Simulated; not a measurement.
How long does CCSD(T) take for CH5BBrN?

CH5BBrN has 9 atoms, and is taken here as neutral and with spin multiplicity 1. A run at the CCSD(T)/def2-TZVPP level (211 basis functions) finished in 89 s, on 4 threads of an Arm Neoverse V1. Every run below took under five minutes.

Neighbour distances include: B–Br 1.95 Å, B–N 1.39 Å, B–C 1.56 Å, N–H 1.01 Å. The geometry need not be a minimum. Single points, computed with an electronic-structure code. Each run used 4 threads of an Arm Neoverse V1.

Method     Basis                       Energy (hartree)  Correlation energy (hartree)  HOMO–LUMO gap (eV)  Wall time  Notes
LDA        def2-TZVPP (211 functions)  −2690.34214       –                             –                   0.95 s
PBE-D4     def2-TZVPP (211 functions)  −2694.47283       –                             –                   1.6 s
B97M-V     def2-TZVPP (211 functions)  −2694.56497       –                             –                   7.0 s
r²SCAN-D4  def2-TZVPP (211 functions)  −2694.93654       –                             –                   3.1 s
HF         STO-3G (38 functions)       −2663.19974       –                             –                   0.15 s
B3LYP-D4   def2-TZVPP (211 functions)  −2695.07100       –                             –                   1.9 s
PBE0-D4    def2-TZVPP (211 functions)  −2694.58115       –                             8.39                2.0 s
ωB97M-V    def2-TZVPP (211 functions)  −2694.82019       –                             –                   6.5 s
PBE-QIDH   def2-TZVPP (211 functions)  −2694.25183       –                             –                   4.0 s      12 frozen orbitals
MP2        def2-QZVPP (410 functions)  −2693.65510       −1.11816                      –                   16 s       12 frozen orbitals
RPA@PBE    def2-TZVPP (211 functions)  −2693.66098       −1.22111                      –                   3.7 s      12 frozen orbitals
CCSD(T)    def2-TZVPP (211 functions)  −2693.30902       −0.82701                      –                   89 s       12 frozen orbitals

With matching settings and hardware, PBE-QIDH/def2-TZVPP took about 2.4 times as long as PBE-D4/def2-TZVPP, RPA@PBE/def2-TZVPP about 2.2 times and CCSD(T)/def2-TZVPP about 54 times. No ratio to PBE-D4/def2-TZVPP is drawn for MP2/def2-QZVPP, since the runs differ in settings.

The CCSD(T)/def2-TZVPP run was launched with:
    dft run in.yaml --threads 4 --pin off --events-out ev --progress --plain --max-ram 9574MiB

Times are wall-clock times, each measured once on a host shared with other jobs, which makes it rough. The times of the program are those of a development build of December 2026. Unless noted, its times include a search for a lower state from other starts. Results belong to these settings; their convergence is not shown here.
